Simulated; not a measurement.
# The cost of calculations on Ag2Cl2

Ag2Cl2 has 4 atoms, and is taken here as neutral and with spin multiplicity 5, which need not be its ground state. A run at the RPA@PBE/def2-TZVP level (154 basis functions) took 9.0 s, on 4 threads of an Arm Neoverse V1, building on an earlier run. Every run below took under five minutes.

Neighbour distances: Ag–Ag 2.98 Å, Ag–Cl 2.64 Å. Single points, computed with an electronic-structure code. Settings: def2-TZVP (154 functions); unrestricted; no search from other starts; core potential; started from an earlier run. Hardware for each run: 4 threads of an Arm Neoverse V1.

| Method | Energy (hartree) | Correlation energy (hartree) | Wall time | Notes |
| --- | --- | --- | --- | --- |
| PBE-D4 | −1213.94593 | – | 11 s |  |
| revPBE-D4 | −1214.24831 | – | 11 s |  |
| B97M-V | −1214.01253 | – | 62 s |  |
| r²SCAN-D4 | −1214.32354 | – | 28 s |  |
| HF | −1211.10162 | – | 14 s |  |
| B3LYP-D4 | −1214.40642 | – | 19 s |  |
| PBE0-D4 | −1213.94128 | – | 19 s |  |
| RPA@PBE | −1212.90891 | −1.97245 | 9.0 s | 10 frozen orbitals |

No ratio to PBE-D4 is drawn for the higher levels, because of a start from an earlier run.

The RPA@PBE run was launched with `dft run in.yaml --threads 4 --pin off --events-out ev --progress --plain --max-ram 3916MiB`.

Each time is the wall time of a single run on a shared host, where other jobs can slow it. The program was a development build of December 2026, and later builds may differ in speed. The results hold for the settings shown, and need not be converged.
